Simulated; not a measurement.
# What PBE and MP2 cost for Mo3Se5

Mo3Se5 has 8 atoms, and is taken here as neutral and with spin multiplicity 1. A run at the MP2/def2-SVP level (253 basis functions) needed 2.9 min, on 6 threads of an Intel Xeon at 2.5 GHz, building on an earlier run.

Neighbour distances: Mo–Mo 2.52 to 2.59 Å, Mo–Se 2.25 to 2.47 Å. Single points, run with an electronic-structure code. Settings: no search from other starts. Each one ran with 6 threads of an Intel Xeon at 2.5 GHz.

| Method | Basis | Energy (hartree) | Correlation energy (hartree) | HOMO–LUMO gap (eV) | Wall time | Notes |
| --- | --- | --- | --- | --- | --- | --- |
| PBE-D4 | def2-SVP (253 functions) | −12209.53488 | – | – | 13 s | core potential; started from an earlier run |
| r²SCAN-D4 | def2-TZVP (360 functions) | −12212.77865 | – | – | 47 s | core potential; started from an earlier run |
| HF | STO-3G (171 functions) | −23675.86462 | – | 6.44 | 39 s |  |
| B3LYP-D4 | def2-TZVP (360 functions) | −12212.94469 | – | 0.91 | 75 s | core potential; started from an earlier run |
| PBE0-D4 | def2-SVP (253 functions) | −12209.70023 | – | 1.11 | 38 s | core potential; started from an earlier run |
| MP2 | def2-SVP (253 functions) | −12202.89176 | −2.62331 | – | 2.9 min | 45 frozen orbitals; core potential; started from an earlier run |

No ratio to PBE-D4/def2-SVP is drawn for the higher levels, because of different settings or a start from an earlier run.

The MP2/def2-SVP run was launched with `dft run in.yaml --threads 6 --pin off --events-out ev --progress --plain --max-ram 7833MiB`.

Times are wall-clock times, each measured once on a host shared with other jobs, which makes it rough. The times of the program are those of a development build of December 2026. Results belong to these settings; their convergence is not shown here.
